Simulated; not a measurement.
# The cost of calculations on In2Se

The system is a crystal of composition In2Se. A run at the r²SCAN level (3 atoms, 12×12×12 k mesh) needed 81 s, on 1 thread of an Arm Neoverse V2. Every run below took under five minutes.

Cell: 3 atoms, space group R3m, edges of 6.601 Å, angles of 36.3°, 30.06 Å³ per atom. Single points with forces and stress, run with an electronic-structure code. Settings: a 12×12×12 k mesh; no spin polarisation. Hardware for each run: 1 thread of an Arm Neoverse V2.
- PBE (plane waves to 420 eV with PAW; also bands on a path, DOS, Bader charges, populations and fields on a grid): 2.0 min; no gap, pressure 0.0 GPa, largest force 0.009 eV/Å
- r²SCAN (plane waves to 500 eV with PAW): 81 s; no gap, pressure −1.1 GPa, largest force 0.046 eV/Å

No cost ratio is given, since the runs differ in settings.

The r²SCAN run was launched with `dft run input.yaml --threads 1 --pin off --max-ram 2560MiB --backend cpu --events-out ev --progress --plain --runs-dir out`.

Times are wall-clock times, each measured once on a host shared with other jobs, which makes it rough. The program was a development build of December 2026, and later builds may differ in speed. Results belong to these settings; their convergence is not shown here.
